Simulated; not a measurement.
# How long does CCSD(T) take for YN3H6?

YN3H6 has 10 atoms, and is taken here as neutral and with spin multiplicity 3, which need not be its ground state. A run at the CCSD(T)/def2-SVP level (103 basis functions) took 57 s, on 2 threads of an Arm Neoverse V1. Every run below took under a minute.

Neighbour distances: Y–N 2.44 Å, N–N 1.35 Å, Y–H 1.99 to 2.00 Å, N–H 1.02 Å. Single points, run with an electronic-structure code. Settings: unrestricted; core potential. Each run used 2 threads of an Arm Neoverse V1.
- MP2 (def2-TZVPP, 233 functions; 3 frozen orbitals): 15 s; energy −205.53598 hartree, correlation energy −0.86302 hartree
- CCSD(T) (def2-SVP, 103 functions; 3 frozen orbitals): 57 s; energy −205.19357 hartree, correlation energy −0.73312 hartree

No cost ratio is given, since the runs differ in settings.

The CCSD(T)/def2-SVP run was launched with `dft run input.yaml --threads 2 --pin off --max-ram 5220MiB --events-out events.jsonl --progress --plain --runs-dir runs`.

Each time is the wall time of a single run on a shared host, where other jobs can slow it. The times of the program are those of a development build of December 2026. Unless noted, its times include a search for a lower state from other starts. Results belong to these settings; their convergence is not shown here.
